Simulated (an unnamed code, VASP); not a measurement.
# The cost of calculations on InCl

The system is a crystal of composition InCl. A relaxation of cell and atoms at the r²SCAN+rVV10 level (2 atoms, 6×6×6 k mesh) finished in 23 s in the unnamed code, on 2 threads of an Arm Neoverse V1.

Starting cell: 2 atoms, space group F-43m, edges of 4.930 Å, angles of 60°, 42.35 Å³ per atom. Relaxation of cell and atoms, computed with the unnamed code. Settings: plane waves to 500 eV with PAW; a 6×6×6 k mesh; no spin polarisation. r²SCAN+rVV10 took 23 s on 2 threads of an Arm Neoverse V1. Result: relaxed volume 42.88 Å³/atom, gap 2.39 eV.

Another cell: 2 atoms, space group F-43m, edges of 4.883 Å, angles of 60°, 41.16 Å³ per atom. Single point, computed with VASP 6.6.1. Settings: plane waves to 500 eV with PAW (Cl, In_d); an 8×8×8 k mesh; no spin polarisation; LDA. Result: gap 1.99 eV, pressure −0.6 GPa.

The r²SCAN+rVV10 run was launched with `dft run input.yaml --threads 2 --pin off --max-ram 2211MiB --backend cpu --events-out ev --progress --plain --runs-dir out`.

Times are wall-clock times, each measured once on a host shared with other jobs, which makes it rough. The unnamed code was a development build of December 2026, and later builds may differ in speed. Gaps are read on the k mesh, which can miss the band edges. The results hold for the settings shown, and need not be converged.
